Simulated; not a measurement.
# The cost of calculations on SiPH2O

SiPH2O (SMILES O1[Si][PH2]1) has 5 atoms, and is taken here as neutral and with spin multiplicity 2. A run at the r²SCAN-D4/def2-SVP level (60 basis functions) needed 1.5 s, on 2 threads of an Intel Xeon at 2.7 GHz. Every run below took under ten seconds.

Neighbour distances: Si–P 2.34 Å, P–O 1.62 Å, Si–O 1.79 Å, P–H 1.41 Å. Single points, computed with an electronic-structure code. Settings: unrestricted. Each one ran with 2 threads of an Intel Xeon at 2.7 GHz.
- r²SCAN-D4 (def2-SVP, 60 functions; no search from other starts): 1.5 s; energy −706.85950 hartree
- HF (STO-3G, 25 functions): 0.22 s; energy −697.41970 hartree

No ratio is drawn from the two times, since the runs differ in settings.

The r²SCAN-D4/def2-SVP run was launched with `dft run input.yaml --threads 2 --pin off --max-ram 4350MiB --events-out events.jsonl --progress --plain --runs-dir runs`.

Each time is the wall time of a single run on a shared host, where other jobs can slow it. The program was a development build of December 2026, and later builds may differ in speed. Unless noted, its times include a search for a lower state from other starts. The results hold for the settings shown, and need not be converged.
